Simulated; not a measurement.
# How long does B3LYP take for AlSiH5F?

AlSiH5F has 8 atoms, and is taken here as neutral and with spin multiplicity 2. A geometry optimisation at the B3LYP/def2-SVP level (75 basis functions) finished in 28 s, on 2 threads of an Arm Neoverse V1.

Neighbour distances at the start: Al–F 1.69 Å, Si–H 1.49 to 1.50 Å, Al–H 1.57 Å. No bond of normal length joins AlH2F and SiH3, which come within 2.80 Å. Geometry optimisation, computed with an electronic-structure code. Settings: def2-SVP (75 functions); unrestricted. B3LYP took 28 s on 2 threads of an Arm Neoverse V1. Result: energy −634.55372 hartree, dipole 1.97 D.

Neighbour distances at the start: Al–F 1.69 Å, Si–H 1.50 Å, Al–H 1.60 Å. No bond of normal length joins AlH2F and SiH3, which come within 2.80 Å. Geometry optimisation, computed with an electronic-structure code. Settings: 6-31G* (63 functions); unrestricted. PBE took 18 s on 1 thread of an Arm Neoverse V2. Result: energy −634.30919 hartree, dipole 1.43 D.

The B3LYP/def2-SVP run was launched with `dft run input.yaml --threads 2 --pin off --max-ram 3072MiB --backend cpu --events-out ev --progress --plain --runs-dir out`.

Times are wall-clock times, each measured once on a shared host, where other jobs can slow it. The program was a development build of December 2026, and later builds may differ in speed. Unless noted, its times include a search for a lower state from other starts. Results belong to these settings; their convergence is not shown here.
